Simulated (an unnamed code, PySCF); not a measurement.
# C2H11BNP at 3 levels of theory: results, times and hardware

C2H11BNP (SMILES BN(C)C.P) has 16 atoms, and is taken here as neutral and with spin multiplicity 1.

Neighbour distances include: C–N 1.44 Å, B–N 1.38 Å, P–H 1.39 Å, C–H 1.09 to 1.10 Å. No bond of normal length joins C2H8BN and PH3, which come within 2.80 Å. Single points, computed with the unnamed code. Each one ran with 2 threads of an Arm Neoverse V1.

| Method | Basis | Energy (hartree) | Wall time | Notes |
| --- | --- | --- | --- | --- |
| r²SCAN-D4 | def2-SVP (129 functions) | −503.42330 | 2.7 s | no search from other starts |
| HF | STO-3G (40 functions) | −496.25420 | 0.22 s |  |

No cost ratio is given, since the runs differ in settings.

Another geometry was used too. Neighbour distances include: C–N 1.44 Å, B–N 1.39 Å, P–H 1.43 Å, C–H 1.10 to 1.11 Å. No bond of normal length joins C2H8BN and PH3, which come within 2.63 Å. NMR calculation with field gradients, computed with PySCF 2.14.0 (with in-house routines). Settings: pcSseg-1 (147 functions); density fitting; PBE0. Result: mean C shielding 138.5 ppm, mean H shielding 28.34 ppm, HOMO–LUMO gap 7.39 eV.

The r²SCAN-D4/def2-SVP run was launched with `dft run input.yaml --threads 2 --pin off --max-ram 4350MiB --events-out events.jsonl --progress --plain --runs-dir runs`.

Times are wall-clock times, each measured once on a host shared with other jobs, which makes it rough. The times of the unnamed code are those of a development build of December 2026. Unless noted, its times include a search for a lower state from other starts. The results hold for the settings shown, and need not be converged.
